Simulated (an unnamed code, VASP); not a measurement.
# How long does G₀W₀+BSE@PBE take for MgZnO2?

The system is a crystal of composition MgZnO2. A run at the G₀W₀+BSE@PBE level (4 atoms, 4×4×4 k mesh) finished in 12 min in VASP, with 1 MPI rank on an Intel Xeon 6975P-C (Granite Rapids).

Cell: 4 atoms, space group R-3m, edges of 5.249 Å, angles of 33.7°, 9.92 Å³ per atom. Single points, computed with VASP 6.6.1. Settings: no spin polarisation.

| Method | Basis | k mesh | Gap (eV) | Lowest direct exciton (eV) | Pressure (GPa) | Largest force (eV/Å) | Wall time | Hardware | Notes |
| --- | --- | --- | --- | --- | --- | --- | --- | --- | --- |
| PBE | PAW (Mg_GW, O_GW, Zn_GW), 450 eV | 5×5×5 | 2.41 | – | – | 0.040 | 13 s | 1 MPI rank, Intel Xeon 6975P-C (Granite Rapids) | also forces, stress and fields on a grid |
| r²SCAN | PAW (Mg, O, Zn), 500 eV | 14×14×14 | 3.06 | – | −7.3 | 0.112 | 38 min | 1 MPI rank, Intel Xeon 6975P-C (Granite Rapids) | also forces and stress |
| G₀W₀@PBE | PAW (Mg_GW, O_GW, Zn_GW), 500 eV | 5×5×5 | 4.22 | – | – | – | 18 min | 1 MPI rank, AMD EPYC 9R45 (Zen 5) | 103 bands; screening to 100 eV; PRECFOCK = Fast |
| evGW₀@PBEsol | PAW (Mg_GW, O_GW, Zn_GW), 450 eV | 5×5×5 | 4.71 | – | – | – | 48 min | 1 MPI rank, Intel Xeon 6975P-C (Granite Rapids) | 109 bands; screening to 150 eV; 4 iterations; PRECFOCK = Fast |
| G₀W₀+BSE@PBE | PAW (Mg_GW, O_GW, Zn_GW), 500 eV | 4×4×4 | 4.24 | 3.96 | – | – | 12 min | 1 MPI rank, Intel Xeon 6975P-C (Granite Rapids) | 178 bands; screening to 150 eV; BSE over 3 filled and 4 empty bands; PRECFOCK = Fast in GW |

No ratio to PBE is drawn for the higher levels, since the runs differ in hardware or settings. The 4.22 eV of G₀W₀@PBE is a quasiparticle gap; its starting point has 2.41 eV. The exciton of G₀W₀+BSE@PBE is to be compared with that run's direct quasiparticle gap of 4.64 eV. Of the 12 min for G₀W₀+BSE@PBE, the GW step itself took 11 min and the BSE step took 17 s.

The cell is the same as above. Single points with forces and stress, computed with the unnamed code. Settings: no spin polarisation.

| Method | Basis | k mesh | Gap (eV) | Pressure (GPa) | Largest force (eV/Å) | Hardware | Notes |
| --- | --- | --- | --- | --- | --- | --- | --- |
| PBE | PAW, 420 eV | 9×9×9 | 2.40 | −0.6 | 0.081 | 4 threads, Intel Xeon Platinum 8559C (Emerald Rapids) |  |
| r²SCAN | PAW, 500 eV | 10×10×10 | 3.08 | −7.1 | 0.206 | 2 threads, AMD EPYC 7R13 (Zen 3) | also bands on a path |
| PBE0 | PAW, 420 eV | 8×8×8 | 4.84 | −6.9 | 0.217 | 1 × NVIDIA H100 + 2 threads, AMD EPYC 7R13 (Zen 3) | also bands on a path |

No ratio to PBE is drawn for r²SCAN or PBE0, since the runs differ in hardware and settings.

Starting cell: 4 atoms, space group R-3m, edges of 5.238 Å, angles of 33.8°, 9.89 Å³ per atom. Relaxations of cell and atoms, computed with the unnamed code. Settings: an 8×8×8 k mesh; no spin polarisation. Each run used 2 threads of an Arm Neoverse V2.

| Method | Basis | Relaxed volume (Å³/atom) | Gap (eV) | Notes |
| --- | --- | --- | --- | --- |
| LDA | PAW, 420 eV | 9.17 | 2.88 |  |
| r²SCAN | PAW, 500 eV | 9.50 | 3.38 | also fields on a grid |

Starting cell: 4 atoms, space group R-3m, edges of 5.174 Å, angles of 33.7°, 9.50 Å³ per atom. Relaxation of cell and atoms, computed with the unnamed code. Settings: plane waves to 420 eV with PAW; a 6×6×6 k mesh; no spin polarisation. HSE06 result: relaxed volume 9.52 Å³/atom, gap 4.46 eV.

Each step of the G₀W₀+BSE@PBE run was launched with `mpirun -np 1 vasp_std > vasp.out`.

Times are wall-clock times, each measured once on a host shared with other jobs, which makes it rough. Gaps are read on the k mesh, which can miss the band edges. The results hold for the settings shown, and need not be converged.
